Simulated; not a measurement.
Cs2SrS2: results and run times by method

The system is a crystal of composition Cs2SrS2. A relaxation of cell and atoms at the r²SCAN+rVV10 level (5 atoms, 6×6×6 k mesh) took 2.8 min, on 2 threads of an Arm Neoverse V1. Every run below took under five minutes.

Starting cell: 5 atoms, space group R-3m, edges of 11.877 Å, angles of 21.9°, 40.77 Å³ per atom. Relaxation of cell and atoms, run with an electronic-structure code. Further output: fields on a grid. Settings: plane waves to 500 eV with PAW; a 6×6×6 k mesh; no spin polarisation. r²SCAN+rVV10 took 2.8 min on 2 threads of an Arm Neoverse V1. Result: relaxed volume 39.70 Å³/atom, gap 1.23 eV.

Starting cell: 10 atoms, space group P1, edges of 23.483, 11.790 and 11.746 Å, angles of 21.9°, 21.8° and 21.6°, 39.23 Å³ per atom. Relaxation of cell and atoms, computed with an electronic-structure code. Settings: plane waves to 420 eV with PAW; a 2×4×4 k mesh; no spin polarisation. PBEsol took 99 s on 2 threads of an Arm Neoverse V1. Result: relaxed volume 40.82 Å³/atom, gap 1.01 eV.

The r²SCAN+rVV10 run was launched with:
    dft run input.yaml --threads 2 --pin off --max-ram 2211MiB --backend cpu --events-out ev --progress --plain --runs-dir out

Each time is the wall time of a single run on a host shared with other jobs, which makes it rough. The program was a development build of December 2026, and later builds may differ in speed. Gaps are read on the k mesh, which can miss the band edges. Results belong to these settings; their convergence is not shown here.
